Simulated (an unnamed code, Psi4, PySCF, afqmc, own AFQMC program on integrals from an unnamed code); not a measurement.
# How long does AFQMC/HF take for COP?

COP has 3 atoms, and is taken here as neutral and with spin multiplicity 2. A run at the AFQMC/HF/cc-pVDZ level (46 basis functions) finished in 4.5 min in afqmc, on 1 thread of an Intel Xeon 6975P-C (Granite Rapids), building on an earlier run.

Neighbour distances: C–P 1.58 Å, C–O 1.19 Å. Single points, computed with the unnamed code. Settings: STO-3G (19 functions); unrestricted. Each run used 1 thread of an Arm Neoverse V1.

| Method | Energy (hartree) | Correlation energy (hartree) | Notes |
| --- | --- | --- | --- |
| PBE | −448.94731 | – |  |
| revPBE | −449.15252 | – |  |
| r²SCAN | −449.17779 | – |  |
| HF | −448.09596 | – |  |
| B3LYP | −449.22142 | – |  |
| HSE06 | −448.98563 | – |  |
| PBE0 | −448.99652 | – |  |
| B2PLYP | −448.93661 | – | 7 frozen orbitals |
| MP2 | −448.21393 | −0.11797 | 7 frozen orbitals |
| RPA@PBE | −448.34609 | −0.28377 | 7 frozen orbitals |
| CCSD(T) | −448.27121 | −0.17525 | 7 frozen orbitals |
| CCSDT | −448.27398 | −0.17802 | 7 frozen orbitals |
| CCSDT(Q) | −448.27499 | −0.17902 | 7 frozen orbitals |
| full CI | −448.27510 | – | 7 frozen orbitals |

No ratio to PBE is drawn for the higher levels, because of different settings or searches for a lower state. ⟨S²⟩ of the unrestricted determinant reaches 1.26, against 0.75 for a pure spin state. CCSDT(Q) lies 3.78 millihartree below CCSD(T). The T1 diagnostic reaches 0.071, so coupled cluster is less dependable here than usual.

Another geometry was used too. Neighbour distances: C–P 1.83 Å, C–O 1.16 Å. The geometry need not be a minimum. Single point, run with afqmc (an in-house AFQMC program). Settings: cc-pVDZ (46 functions); unrestricted; 15 correlated electrons; integrals made beforehand. AFQMC/HF (phaseless, with the HF trial state; statistical error 3.50 millihartree) took 4.5 min on 1 thread of an Intel Xeon 6975P-C (Granite Rapids). Result: energy −453.86309 hartree.

Neighbour distances: C–P 1.58 Å, C–O 1.19 Å. Single points, run with Psi4 1.11. Settings: cc-pVTZ (94 functions); unrestricted. Each one ran with 1 thread of an Intel Xeon 6975P-C (Granite Rapids).

| Method | Energy (hartree) | Dipole (D) | Notes |
| --- | --- | --- | --- |
| PBE | −454.40434 | 0.88 | also forces |
| TPSS | −454.71968 | 0.86 | also forces |
| PBE0 | −454.42168 | 1.03 |  |

Another geometry was used too. Neighbour distances: C–P 1.63 Å, C–O 1.20 Å. Single points, run with PySCF 2.14.0 (with in-house routines). Settings: ma-def2-TZVP (111 functions); unrestricted. Hardware for each run: 1 thread of an Arm Neoverse N1.

| Method | Energy (hartree) | Correlation energy (hartree) | Dipole (D) | Notes |
| --- | --- | --- | --- | --- |
| HF | −453.47802 | – | 1.17 | density fitting |
| PBE0-D3(BJ) | −454.42853 | – | 1.14 | density fitting |
| MP2 | −453.96623 | −0.48812 | – | 7 frozen orbitals |
| CCSD(T) | −454.01005 | −0.53193 | – | 7 frozen orbitals |

MP2 gives 92 % of the correlation energy of CCSD(T).

The AFQMC/HF/cc-pVDZ run was launched with `afqmc ham --method phaseless --trial hf --walkers 120 --populations 1 --least-time 40 --time-step 0.005 --steps-per-block 20 --equilibration-blocks 112 --max-blocks 600 --target-error 0.0013800000000000002 --factor-cut 1e-05 --start spin_pure --seed 635 --taylor-order 6`.

Each time is the wall time of a single run on a host shared with other jobs, which makes it rough. The unnamed code was a development build of December 2026. Results belong to these settings; their convergence is not shown here.
